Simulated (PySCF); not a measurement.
# How long does PBE0 take for C3H7BF2S?

C3H7BF2S (SMILES CSC(C)B(F)F) has 14 atoms, and is taken here as neutral and with spin multiplicity 1. An NMR calculation at the PBE0/pcSseg-1 level (161 basis functions) took 30 s in PySCF, on 1 thread of an Intel Xeon Platinum 8488C (Sapphire Rapids). Every run below took under a minute.

Neighbour distances include: C–S 1.82 to 1.87 Å, B–F 1.32 Å, C–C 1.52 Å, B–C 1.57 Å. NMR calculations, computed with PySCF 2.14.0 (with in-house routines). Settings: density fitting. Each one ran with 1 thread of an Intel Xeon Platinum 8488C (Sapphire Rapids).
- PBE0 (pcSseg-1, 161 functions; also field gradients and fields on a grid): 30 s; mean C shielding 168.0 ppm, mean H shielding 29.96 ppm, HOMO–LUMO gap 6.68 eV
- WP04 (6-31G, 81 functions): 24 s; mean C shielding 169.8 ppm, mean H shielding 31.54 ppm, HOMO–LUMO gap 5.66 eV

No ratio is drawn from the two times, since the runs differ in settings.

Each time is the wall time of a single run on a shared host, where other jobs can slow it. Results belong to these settings; their convergence is not shown here.
